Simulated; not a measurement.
# The cost of calculations on CFSiSn

CFSiSn (SMILES [F][Sn][C]#[Si-]) has 4 atoms, and is taken here with a charge of −1 and with spin multiplicity 1. A run at the CCSD(T)/def2-SVPD level (99 basis functions) finished in 45 s, on 1 thread of an AMD EPYC (Zen 3). Every run below took under a minute.

Neighbour distances: Sn–F 2.06 Å, Sn–C 2.06 Å, Si–C 1.68 Å. Single points, run with an electronic-structure code. Settings: core potential. Hardware for each run: 1 thread of an AMD EPYC (Zen 3).
- PBE0 (def2-TZVPD, 176 functions; also forces): 19 s; energy −641.56707 hartree, HOMO–LUMO gap 3.38 eV
- MP2 (def2-TZVPPD, 181 functions; 11 frozen orbitals): 20 s; energy −640.48302 hartree, correlation energy −0.84371 hartree
- CCSD(T) (def2-SVPD, 99 functions; 11 frozen orbitals): 45 s; energy −639.95396 hartree, correlation energy −0.58301 hartree

No ratio to PBE0/def2-TZVPD is drawn for MP2/def2-TZVPPD or CCSD(T)/def2-SVPD, since the runs differ in settings.

The CCSD(T)/def2-SVPD run was launched with `dft run input.yaml --threads 1 --pin off --max-ram 2610MiB --events-out events.jsonl --progress --plain --runs-dir runs`.

Times are wall-clock times, each measured once on a shared host, where other jobs can slow it. The program was a development build of December 2026, and later builds may differ in speed. Unless noted, its times include a search for a lower state from other starts. Results belong to these settings; their convergence is not shown here.
